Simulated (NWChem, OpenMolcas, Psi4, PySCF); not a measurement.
# What PBE and CCSD(T) cost for C3H3NS

C3H3NS (SMILES c1cscn1) has 8 atoms, and is taken here as neutral and with spin multiplicity 3, which need not be its ground state. A run at the CCSD(T)/6-31G* level (80 basis functions) finished in 69 s in Psi4, on 1 thread of an Intel Xeon 6975P-C (Granite Rapids).

Neighbour distances: C–S 1.70 to 1.72 Å, C–N 1.30 to 1.36 Å, C–C 1.36 Å, C–H 1.08 Å. Single points, computed with Psi4 1.11. Settings: 6-31G* (80 functions); unrestricted.

| Method | Energy (hartree) | Correlation energy (hartree) | Dipole (D) | Wall time | Hardware | Notes |
| --- | --- | --- | --- | --- | --- | --- |
| PBE | −568.49983 | – | 1.30 | 39 s | 1 thread, Intel Xeon Platinum 8375C (Ice Lake) | also forces |
| r²SCAN | −568.76327 | – | 1.37 | 76 s | 1 thread, Intel Xeon Platinum 8375C (Ice Lake) |  |
| HF | −567.17438 | – | 1.36 | 9.0 s | 1 thread, Intel Xeon Platinum 8259CL (Cascade Lake) | also forces |
| B3LYP | −568.89279 | – | 1.39 | 39 s | 1 thread, Intel Xeon Platinum 8488C (Sapphire Rapids) | also forces |
| HSE06 | −568.57826 | – | 1.40 | 85 s | 1 thread, Intel Xeon at 2.7 GHz |  |
| ωB97M-V | −568.79078 | – | 1.46 | 6.4 min | 1 thread, Intel Xeon Platinum 8259CL (Cascade Lake) |  |
| DSD-PBEP86 | −568.17380 | – | – | 39 s | 1 thread, Intel Xeon at 2.7 GHz | 9 frozen orbitals; density fitting for correlation |
| MP2 | −567.76647 | −0.59209 | – | 7.8 s | 1 thread, Intel Xeon Platinum 8259CL (Cascade Lake) | 9 frozen orbitals |
| MP3 | −567.80342 | −0.62905 | – | 14 s | 1 thread, Intel Xeon Platinum 8259CL (Cascade Lake) | 9 frozen orbitals |
| CCSD | −567.82432 | −0.64994 | – | 82 s | 1 thread, Intel Xeon Platinum 8259CL (Cascade Lake) | 9 frozen orbitals |
| CCSD(T) | −567.85038 | −0.67600 | – | 69 s | 1 thread, Intel Xeon 6975P-C (Granite Rapids) | 9 frozen orbitals |

At the same numerical settings on the same kind of machine, CCSD took about 10 times as long as MP2. No ratio to MP2 is drawn for MP3 or CCSD(T), because of different hardware or possibly different loads on the hosts. ⟨S²⟩ of the unrestricted determinant reaches 2.21, against 2.00 for a pure spin state. MP2 gives 88 % of the correlation energy of CCSD(T). The T1 diagnostic reaches 0.052, so coupled cluster is less dependable here than usual.

The geometry is the same as above. Single points, run with PySCF 2.14.0. Settings: 6-31G* (80 functions); unrestricted.

| Method | Energy (hartree) | Correlation energy (hartree) | Dipole (D) | Hardware | Notes |
| --- | --- | --- | --- | --- | --- |
| BLYP | −568.80786 | – | 1.30 | 1 thread, Intel Xeon Platinum 8259CL (Cascade Lake) |  |
| r²SCAN | −568.76325 | – | 1.37 | 1 thread, Intel Xeon Platinum 8259CL (Cascade Lake) |  |
| B3LYP | −568.89279 | – | 1.39 | 1 thread, Intel Xeon Platinum 8259CL (Cascade Lake) |  |
| B2PLYP | −568.54905 | – | – | 1 thread, Intel Xeon Platinum 8259CL (Cascade Lake) | 9 frozen orbitals |
| CCSD(T) | −567.85038 | −0.67600 | – | 1 thread, Arm Neoverse V1 | 9 frozen orbitals |

⟨S²⟩ of the unrestricted determinant reaches 2.21, against 2.00 for a pure spin state.

The geometry is the same as above. Single points, computed with NWChem 7.3.0. Settings: 6-31G* (80 functions); unrestricted.

| Method | Energy (hartree) | Correlation energy (hartree) | Dipole (D) | Hardware | Notes |
| --- | --- | --- | --- | --- | --- |
| PBE | −568.49984 | – | 1.30 | 1 thread, Intel Xeon Platinum 8259CL (Cascade Lake) |  |
| r²SCAN | −568.76325 | – | 1.37 | 1 thread, Intel Xeon Platinum 8259CL (Cascade Lake) |  |
| HF | −567.17438 | – | 1.36 | 1 thread, Intel Xeon Platinum 8259CL (Cascade Lake) |  |
| PBE0 | −568.54656 | – | 1.40 | 1 thread, Intel Xeon 6975P-C (Granite Rapids) |  |
| B2PLYP | −568.54905 | – | – | 1 thread, Intel Xeon 6975P-C (Granite Rapids) | 9 frozen orbitals |
| MP2 | −567.76647 | −0.59209 | – | 1 thread, Intel Xeon Platinum 8259CL (Cascade Lake) | 9 frozen orbitals |
| MP3 | −567.80342 | −0.62905 | – | 1 thread, Intel Xeon 6975P-C (Granite Rapids) | 9 frozen orbitals |
| CCSD | −567.82432 | −0.64994 | – | 1 thread, AMD EPYC 7R13 (Zen 3) | 9 frozen orbitals |

⟨S²⟩ of the unrestricted determinant reaches 2.21, against 2.00 for a pure spin state. MP2 gives 91 % of the correlation energy of CCSD.

The geometry is the same as above. Single points, run with OpenMolcas 26.06. Settings: 6-31G* (80 functions). Hardware for each run: 1 thread of an Intel Xeon Platinum 8488C (Sapphire Rapids).

| Method | Energy (hartree) | Dipole (D) | Notes |
| --- | --- | --- | --- |
| PBE | −568.49984 | 1.30 | unrestricted |
| r²SCAN | −568.76323 | 1.37 | unrestricted |
| HF | −567.17438 | 1.36 | unrestricted |
| B3LYP | −568.89279 | 1.39 | unrestricted |
| CCSD(T) | −567.85129 | – | 9 frozen orbitals; restricted open-shell |

⟨S²⟩ of the unrestricted determinant reaches 2.21, against 2.00 for a pure spin state.

The CCSD(T) (Psi4) run was launched with `python run.py`.

Times are wall-clock times, each measured once on a host shared with other jobs, which makes it rough. Results belong to these settings; their convergence is not shown here.
